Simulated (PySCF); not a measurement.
# What ωB97X-D and PBE0 cost for C4H14GaNOSi

C4H14GaNOSi (SMILES [SiH3][NH][GaH2-][O+]1CCCC1) has 22 atoms, and is taken here as neutral and with spin multiplicity 1. An NMR calculation at the PBE0/pcSseg-1 level (237 basis functions) took 82 s in PySCF, on 1 thread of an Arm Neoverse N1. Every run below took under five minutes.

Neighbour distances include: Ga–O 2.15 Å, Ga–N 1.88 Å, Si–N 1.72 Å, C–O 1.43 Å. NMR calculations, run with PySCF 2.14.0 (with in-house routines). Settings: pcSseg-1 (237 functions); density fitting. Each run used 1 thread of an Arm Neoverse N1.
- PBE0 (continuum solvent, methanol): 82 s; mean C shielding 136.9 ppm, mean H shielding 27.93 ppm, HOMO–LUMO gap 7.64 eV
- ωB97X-D: 1.8 min; mean C shielding 137.1 ppm, mean H shielding 28.10 ppm, HOMO–LUMO gap 11.14 eV

No ratio is drawn from the two times, since the runs differ in settings.

Times are wall-clock times, each measured once on a shared host, where other jobs can slow it. Results belong to these settings; their convergence is not shown here.
